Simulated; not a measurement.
# The cost of calculations on Zn2Se2

Zn2Se2 has 4 atoms, and is taken here with a charge of −1 and with spin multiplicity 2. A run at the MP2/def2-TZVPD level (216 basis functions) finished in 7.5 s, on 4 threads of an Intel Xeon 6975P-C (Granite Rapids), building on an earlier run. Every run below took under ten seconds.

Neighbour distances: Se–Se 2.42 Å, Zn–Se 2.50 Å, Zn–Zn 2.54 Å. Single points, run with an electronic-structure code. Settings: def2-TZVPD (216 functions); unrestricted; no search from other starts; started from an earlier run. Hardware for each run: 4 threads of an Intel Xeon 6975P-C (Granite Rapids).
- PBE-D4 (also forces): 3.9 s; energy −8360.79015 hartree
- r²SCAN-D4: 6.5 s; energy −8361.97952 hartree
- CAM-B3LYP-D4: 8.0 s; energy −8362.49173 hartree
- HSE06-D4: 7.0 s; energy −8360.97109 hartree
- PBE0-D4: 9.0 s; energy −8360.96713 hartree
- MP2 (36 frozen orbitals): 7.5 s; energy −8356.75807 hartree, correlation energy −1.36303 hartree

No ratio to PBE-D4 is drawn for the higher levels, since the runs differ in settings. The highest filled level lies above zero in at least one run, where the extra charge is then held only by the finite basis. ⟨S²⟩ of the unrestricted determinant reaches 0.95, against 0.75 for a pure spin state.

The MP2 run was launched with `dft run in.yaml --threads 4 --pin off --events-out ev --progress --plain --max-ram 4787MiB`.

Times are wall-clock times, each measured once on a host shared with other jobs, which makes it rough. The times of the program are those of a development build of December 2026. Results belong to these settings; their convergence is not shown here.
